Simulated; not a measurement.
# C2H5B2 at 2 levels of theory: results, times and hardware

C2H5B2 (SMILES B=C1[BH2-]C1) has 9 atoms, and is taken here with a charge of −1 and with spin multiplicity 1. A run at the r²SCAN-D4/def2-SVPD level (120 basis functions) took 3.3 s, on 2 threads of an Arm Neoverse N1. Every run below took under ten seconds.

Neighbour distances: C–C 1.49 Å, B–C 1.34 to 1.67 Å, C–H 1.10 Å, B–H 1.17 to 1.21 Å. Single points, computed with an electronic-structure code. Each one ran with 2 threads of an Arm Neoverse N1.
- r²SCAN-D4 (def2-SVPD, 120 functions; no search from other starts): 3.3 s; energy −128.68734 hartree, HOMO–LUMO gap 3.61 eV
- HF (STO-3G, 25 functions): 0.16 s; energy −126.23704 hartree

No ratio is drawn from the two times, since the runs differ in settings. The highest filled level lies above zero in at least one run, where the extra charge is then held only by the finite basis.

The r²SCAN-D4/def2-SVPD run was launched with `dft run input.yaml --threads 2 --pin off --max-ram 4350MiB --events-out events.jsonl --progress --plain --runs-dir runs`.

Each time is the wall time of a single run on a shared host, where other jobs can slow it. The program was a development build of December 2026, and later builds may differ in speed. Unless noted, its times include a search for a lower state from other starts. The results hold for the settings shown, and need not be converged.
